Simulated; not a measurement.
# The cost of calculations on B7

B7 has 7 atoms, and is taken here with a charge of +1 and with spin multiplicity 1. A run at the CCSD(T)/def2-TZVPP level (217 basis functions) needed 31 s, on 4 threads of an Arm Neoverse V2, building on an earlier run.

Neighbour distances: B–B 1.60 to 1.75 Å. Single points, run with an electronic-structure code. Settings: no search from other starts; started from an earlier run. Each one ran with 4 threads of an Arm Neoverse V2.

| Method | Basis | Energy (hartree) | Correlation energy (hartree) | HOMO–LUMO gap (eV) | Wall time | Notes |
| --- | --- | --- | --- | --- | --- | --- |
| LDA | def2-TZVP (217 functions) | −171.50765 | – | 1.54 | 0.85 s |  |
| BLYP-D4 | def2-TZVP (217 functions) | −173.37064 | – | 1.72 | 1.6 s |  |
| r²SCAN-D4 | def2-TZVP (217 functions) | −173.31977 | – | 2.05 | 2.7 s |  |
| HF | def2-TZVP (217 functions) | −172.25332 | – | 9.18 | 1.6 s |  |
| PBE0-D4 | def2-TZVP (217 functions) | −173.19097 | – | 3.55 | 2.2 s |  |
| MP2 | def2-TZVP (217 functions) | −172.87025 | −0.61693 | – | 1.6 s | 7 frozen orbitals |
| CCSD(T) | def2-TZVPP (217 functions) | −172.93572 | −0.68240 | – | 31 s | 7 frozen orbitals |

No ratio to LDA/def2-TZVP is drawn for the higher levels, because of different settings or a start from an earlier run.

The CCSD(T)/def2-TZVPP run was launched with `dft run in.yaml --threads 4 --pin off --events-out ev --progress --plain --max-ram 4787MiB`.

Times are wall-clock times, each measured once on a shared host, where other jobs can slow it. The times of the program are those of a development build of December 2026. Results belong to these settings; their convergence is not shown here.
